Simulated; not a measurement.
# What HF and r²SCAN cost for CH5BGeZn

CH5BGeZn has 9 atoms, and is taken here as neutral and with spin multiplicity 1. A run at the r²SCAN-D4/def2-SVP level (116 basis functions) finished in 2.8 s, on 2 threads of an Arm Neoverse V1. Every run below took under ten seconds.

Neighbour distances include: Zn–Ge 2.44 Å, Ge–C 1.84 Å, B–C 1.51 Å, C–H 1.09 Å. No bond of normal length joins CH3BGeZn, H and H, which come within 0.82 Å. Single points, computed with an electronic-structure code. Each run used 2 threads of an Arm Neoverse V1.

| Method | Basis | Energy (hartree) | Wall time | Notes |
| --- | --- | --- | --- | --- |
| r²SCAN-D4 | def2-SVP (116 functions) | −3921.62204 | 2.8 s | no search from other starts |
| HF | STO-3G (51 functions) | −3873.52642 | 2.0 s |  |

No ratio is drawn from the two times, since the runs differ in settings.

The r²SCAN-D4/def2-SVP run was launched with `dft run input.yaml --threads 2 --pin off --max-ram 4350MiB --events-out events.jsonl --progress --plain --runs-dir runs`.

Times are wall-clock times, each measured once on a shared host, where other jobs can slow it. The times of the program are those of a development build of December 2026. Unless noted, its times include a search for a lower state from other starts. Results belong to these settings; their convergence is not shown here.
